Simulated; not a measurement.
CH6AlCuN at 2 levels of theory: results, times and hardware

CH6AlCuN has 10 atoms, and is taken here with a charge of +1 and with spin multiplicity 1. A run at the r²SCAN-D4/def2-SVP level (107 basis functions) took 2.3 s, on 2 threads of an Intel Xeon Platinum 8259CL (Cascade Lake).

Neighbour distances include: Cu–Al 2.55 Å, Cu–N 1.99 Å, Cu–C 2.45 Å, Al–N 1.86 Å. Single points, computed with an electronic-structure code. Each run used 2 threads of an Intel Xeon Platinum 8259CL (Cascade Lake).

Method     Basis                     Energy (hartree)  HOMO–LUMO gap (eV)  Wall time  Notes
r²SCAN-D4  def2-SVP (107 functions)  −1978.73664       3.09                2.3 s      no search from other starts
HF         STO-3G (43 functions)     −1953.84291       –                   2.3 s

No cost ratio is given, since the runs differ in settings.

The r²SCAN-D4/def2-SVP run was launched with:
    dft run input.yaml --threads 2 --pin off --max-ram 4350MiB --events-out events.jsonl --progress --plain --runs-dir runs

Times are wall-clock times, each measured once on a host shared with other jobs, which makes it rough. The program was a development build of December 2026, and later builds may differ in speed. Unless noted, its times include a search for a lower state from other starts. Results belong to these settings; their convergence is not shown here.
